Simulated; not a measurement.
How long does CCSD(T) take for AlSiH2Cl2?

AlSiH2Cl2 has 6 atoms, and is taken here with a charge of +1 and with spin multiplicity 1. A run at the CCSD(T)/def2-TZVPP level (196 basis functions) needed 54 s, on 2 threads of an Arm Neoverse V1.

Neighbour distances: Si–Cl 1.96 Å, Al–Cl 2.09 Å, Si–H 1.47 Å. No bond of normal length joins SiH2Cl and AlCl, which come within 3.48 Å. Single points, run with an electronic-structure code. Settings: def2-TZVPP (196 functions). Each one ran with 2 threads of an Arm Neoverse V1.

Method     Energy (hartree)  Correlation energy (hartree)  HOMO–LUMO gap (eV)  Wall time  Notes
PBE-D4     −1452.67357       –                             –                   3.9 s
r²SCAN-D4  −1453.20781       –                             –                   7.0 s
B3LYP-D4   −1453.41047       –                             –                   3.5 s
PBE0-D4    −1452.78746       –                             1.64                4.4 s
ωB97M-V    −1453.24162       –                             –                   12 s
CCSD(T)    −1451.45921       −0.61537                      –                   54 s       20 frozen orbitals

With matching settings and hardware, r²SCAN-D4 took about 1.8 times as long as PBE-D4, ωB97M-V about 3.0 times and CCSD(T) about 14 times.

The CCSD(T) run was launched with:
    dft run in.yaml --threads 2 --pin off --events-out ev --progress --plain --max-ram 4352MiB

Each time is the wall time of a single run on a shared host, where other jobs can slow it. The times of the program are those of a development build of December 2026. Unless noted, its times include a search for a lower state from other starts. Results belong to these settings; their convergence is not shown here.
